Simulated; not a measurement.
# The cost of calculations on InBr2F

InBr2F has 4 atoms, and is taken here with a charge of +1 and with spin multiplicity 2. A run at the ωB97X/def2-mTZVPP level (132 basis functions) took 84 s, on 4 threads of an Arm Neoverse V1. Every run below took under ten minutes.

Neighbour distances: In–Br 2.43 Å, In–F 1.93 Å. Single points with forces, computed with an electronic-structure code. Settings: core potential. Each one ran with 4 threads of an Arm Neoverse V1.

| Method | Basis | Energy (hartree) | Wall time | Notes |
| --- | --- | --- | --- | --- |
| BLYP | def2-TZVPD (210 functions) | −5438.09893 | 62 s | unrestricted |
| B97M-V | def2-TZVPD (210 functions) | −5437.12322 | 5.7 min | restricted open-shell |
| ωB97X | def2-mTZVPP (132 functions) | −5438.12266 | 84 s | unrestricted |

No ratio to BLYP/def2-TZVPD is drawn for B97M-V/def2-TZVPD or ωB97X/def2-mTZVPP, since the runs differ in settings.

The ωB97X/def2-mTZVPP run was launched with `dft run in.yaml --threads 4 --pin off --events-out ev --progress --plain --max-ram 10444MiB`.

Each time is the wall time of a single run on a shared host, where other jobs can slow it. The times of the program are those of a development build of December 2026. Unless noted, its times include a search for a lower state from other starts. Results belong to these settings; their convergence is not shown here.
